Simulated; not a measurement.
The cost of calculations on Ba2CdTe3

The system is a periodic cell of composition Ba2CdTe3. A run at the PBE0 level (24 atoms, 2×4×2 k mesh) needed 19 min, on 6 threads of an Intel Xeon 6975P-C (Granite Rapids).

Cell: 24 atoms, space group Pnma, edges of 9.941, 4.794 and 19.297 Å, angles of 90°, 38.32 Å³ per atom. Single points with forces, stress, DOS, Bader charges, populations and fields on a grid, run with an electronic-structure code. Settings: no spin polarisation. Each one ran with 6 threads of an Intel Xeon 6975P-C (Granite Rapids).

Method  Basis                         k mesh  Gap (eV)  Pressure (GPa)  Largest force (eV/Å)  Wall time  Notes
r²SCAN  PAW (an earlier set), 500 eV  4×6×2   1.87      0.0             0.013                 3.9 min    also bands on a path
PBE0    PAW (an earlier set), 420 eV  2×4×2   2.85      −0.3            0.025                 19 min

No cost ratio is given, since the runs differ in settings.

Starting cell: 24 atoms, space group Pnma, edges of 9.841, 4.750 and 19.101 Å, angles of 90°, 37.20 Å³ per atom. Relaxation of cell and atoms, run with an electronic-structure code. Settings: plane waves to 500 eV with PAW (an earlier set); a 4×6×2 k mesh; no spin polarisation. r²SCAN took 4.8 min on 6 threads of an Intel Xeon 6975P-C (Granite Rapids). Result: relaxed volume 38.32 Å³/atom, gap 1.87 eV.

The PBE0 run was launched with:
    dft run input.yaml --threads 6 --pin off --max-ram 14336MiB --backend cpu --events-out ev --progress --plain --runs-dir out

Each time is the wall time of a single run on a host shared with other jobs, which makes it rough. The program was a development build of December 2026, and later builds may differ in speed. Gaps are read on the k mesh, which can miss the band edges. The results hold for the settings shown, and need not be converged.
